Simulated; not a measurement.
# TiN2H4Br2: results and run times by method

TiN2H4Br2 has 9 atoms, and is taken here as neutral and with spin multiplicity 3, which need not be its ground state. A run at the r²SCAN-D4/def2-SVP level (143 basis functions) finished in 4.8 s, on 2 threads of an Intel Xeon Gold 6455B (Sapphire Rapids).

Neighbour distances include: Ti–Br 2.50 to 2.51 Å, Ti–N 1.84 Å, N–N 1.28 Å, Ti–H 1.67 Å. Single points, run with an electronic-structure code. Settings: unrestricted. Hardware for each run: 2 threads of an Intel Xeon Gold 6455B (Sapphire Rapids).
- r²SCAN-D4 (def2-SVP, 143 functions; no search from other starts): 4.8 s; energy −6108.74981 hartree
- HF (STO-3G, 68 functions): 1.8 s; energy −6039.00624 hartree

No ratio is drawn from the two times, since the runs differ in settings.

The r²SCAN-D4/def2-SVP run was launched with `dft run input.yaml --threads 2 --pin off --max-ram 6090MiB --events-out events.jsonl --progress --plain --runs-dir runs`.

Times are wall-clock times, each measured once on a host shared with other jobs, which makes it rough. The times of the program are those of a development build of December 2026. Unless noted, its times include a search for a lower state from other starts. The results hold for the settings shown, and need not be converged.
